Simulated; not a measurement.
# Timings for Fe2B: PBE, HSE06 and more

The system is a crystal of composition Fe2B. A run at the HSE06 level (6 atoms, 6×6×6 k mesh) needed 2.3 min, on 4 threads of an Arm Neoverse V1.

Starting cell: 6 atoms, space group I4/mcm, edges of 4.183 Å, angles of 104.9°, 104.9° and 119.1°, 9.19 Å³ per atom. Relaxations of cell and atoms, computed with an electronic-structure code. Settings: a 12×12×12 k mesh.
- PBE (plane waves to 420 eV with PAW; no spin polarisation): 5.5 min on 1 thread of an AMD EPYC (Zen 3); relaxed volume 8.56 Å³/atom, no gap
- r²SCAN (plane waves to 500 eV with PAW; spin-polarised; also populations): 13 min on 2 threads of an Arm Neoverse N1; relaxed volume 9.15 Å³/atom, no gap, net moment 9.27 μB

No cost ratio is given, since the runs differ in hardware and settings.

Another cell: 6 atoms, space group P4/mmm, edges of 4.136 Å, angles of 109.7°, 109.7° and 109.1°, 9.07 Å³ per atom. Single points with forces, stress, populations and fields on a grid, computed with an electronic-structure code. Settings: plane waves to 420 eV with PAW; a 6×6×6 k mesh; spin-polarised. Each one ran with 4 threads of an Arm Neoverse V1.
- PBE (started from an earlier run): 6.5 s; no gap, pressure 26.7 GPa, net moment 7.04 μB
- HSE06 (also DOS): 2.3 min; no gap, pressure 38.2 GPa, net moment 9.83 μB

No cost ratio is given, since the runs differ in settings.

The HSE06 run was launched with `dft run input.yaml --threads 4 --pin off --max-ram 8192MiB --backend cpu --events-out ev --progress --plain --runs-dir out`.

Each time is the wall time of a single run on a host shared with other jobs, which makes it rough. The times of the program are those of a development build of December 2026. With spin, its times can include a search for a lower state. Some runs may not have reached the lowest state. The results hold for the settings shown, and need not be converged.
